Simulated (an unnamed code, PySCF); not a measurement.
# Timings for C2H8N2Si: PBE, MP2 and more

C2H8N2Si (SMILES C=C[SiH](N)N) has 13 atoms, and is taken here as neutral and with spin multiplicity 1. A run at the MP2/def2-TZVPP level (278 basis functions) needed 11 s in the unnamed code, on 2 threads of an Intel Xeon at 2.7 GHz.

Neighbour distances include: Si–N 1.73 Å, Si–C 1.88 Å, C–C 1.34 Å, Si–H 1.50 Å. Single points, run with the unnamed code. Hardware for each run: 2 threads of an Intel Xeon at 2.7 GHz.

| Method | Basis | Energy (hartree) | Correlation energy (hartree) | HOMO–LUMO gap (eV) | Dipole (D) | Wall time | Notes |
| --- | --- | --- | --- | --- | --- | --- | --- |
| PBE0 | def2-SVPD (168 functions) | −479.49914 | – | 6.84 | 0.35 | 6.3 s | also forces |
| MP2 | def2-TZVPP (278 functions) | −479.24444 | −0.87815 | – | – | 11 s | 9 frozen orbitals |
| CCSD(T) | def2-SVP (114 functions) | −478.81769 | −0.78410 | – | – | 12 s | 9 frozen orbitals |

No ratio to PBE0/def2-SVPD is drawn for MP2/def2-TZVPP or CCSD(T)/def2-SVP, since the runs differ in settings.

Neighbour distances include: Si–N 1.73 Å, Si–C 1.88 Å, C–C 1.34 Å, Si–H 1.50 Å. NMR calculations, run with PySCF 2.14.0 (with in-house routines). Settings: pcSseg-2 (299 functions); density fitting. Hardware for each run: 1 thread of an Arm Neoverse V2.

| Method | Mean C shielding (ppm) | Mean H shielding (ppm) | HOMO–LUMO gap (eV) |
| --- | --- | --- | --- |
| PBE | 32.4 | 27.93 | 4.47 |
| B3LYP | 31.1 | 28.20 | 6.33 |

Another geometry was used too. Neighbour distances include: Si–N 1.72 to 1.74 Å, Si–C 1.89 Å, C–C 1.32 Å, Si–H 1.46 Å. Single point, computed with the unnamed code. Settings: def2-SVP (114 functions); no search from other starts. r²SCAN-D4 took 2.3 s on 2 threads of an Intel Xeon at 2.7 GHz. Result: energy −479.68200 hartree.

The MP2/def2-TZVPP run was launched with `dft run input.yaml --threads 2 --pin off --max-ram 4350MiB --events-out events.jsonl --progress --plain --runs-dir runs`.

Each time is the wall time of a single run on a shared host, where other jobs can slow it. The unnamed code was a development build of December 2026, and later builds may differ in speed. Unless noted, its times include a search for a lower state from other starts. The results hold for the settings shown, and need not be converged.
